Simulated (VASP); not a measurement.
# The cost of calculations on SrCa3

The system is a crystal of composition SrCa3. A run at the r²SCAN level (4 atoms, 8×8×8 k mesh) finished in 8.3 min in VASP, with 1 MPI rank on an Intel Xeon. Every run below took under ten minutes.

Cell: 4 atoms, space group Fm-3m, edges of 6.389 Å, angles of 60°, 46.11 Å³ per atom. Single points, run with VASP 6.6.1. Settings: no spin polarisation.
- PBE (plane waves to 520 eV with PAW (Ca_sv, Sr_sv); 4×4×4 mesh; also fields on a grid): 42 s with 1 MPI rank on an Intel Xeon Platinum 8559C (Emerald Rapids); no gap, pressure −0.4 GPa
- r²SCAN (plane waves to 550 eV with PAW (Ca_sv, Sr_sv); 8×8×8 mesh): 8.3 min with 1 MPI rank on an Intel Xeon; no gap, pressure 0.2 GPa

No cost ratio is given, since the runs differ in hardware and settings. The time of r²SCAN includes a first step with PBE, which took 2.0 min.

Each step of the r²SCAN run was launched with `mpirun -np 1 vasp_std > vasp.out`.

Each time is the wall time of a single run on a shared host, where other jobs can slow it. The results hold for the settings shown, and need not be converged.
